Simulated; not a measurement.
# What PBE and HSE06 cost for Sn31O63F

The system is a supercell of composition Sn31O63F with a charge of −3 per cell. A run at the HSE06 level (95 atoms, 1×1×1 k mesh) finished in 21 s, on one NVIDIA H100 GPU and 4 threads of an AMD EPYC 7R13 (Zen 3), building on an earlier run. Every run below took under a minute.

Cell: 95 atoms, edges of 11.626, 11.626 and 13.654 Å, angles of 54°, 54° and 71.9°, 12.71 Å³ per atom. Single points with forces, run with an electronic-structure code. Settings: a 1×1×1 k mesh; no spin polarisation. Each one ran with one NVIDIA H100 GPU and 4 threads of an AMD EPYC 7R13 (Zen 3).

| Method | Basis | Gap (eV) | Largest force (eV/Å) | Wall time | Notes |
| --- | --- | --- | --- | --- | --- |
| PBE | PAW (an earlier set), 420 eV | 0.35 | 0.013 | 2.1 s | started from an earlier run |
| r²SCAN | PAW (an earlier set), 500 eV | 0.87 | 0.558 | 4.4 s |  |
| HSE06 | PAW (an earlier set), 420 eV | 1.85 | 0.865 | 21 s | started from an earlier run; also populations and analysis of states |

No ratio to PBE is drawn for r²SCAN or HSE06, since the runs differ in settings. The gap is 1.50 eV wider with HSE06 than with PBE.

Each time is the wall time of a single run on a shared host, where other jobs can slow it. Other jobs may have used the GPU too. The program was a development build of December 2026, and later builds may differ in speed. Gaps lie between the cell's highest filled and lowest empty level on the k mesh. The results hold for the settings shown, and need not be converged.
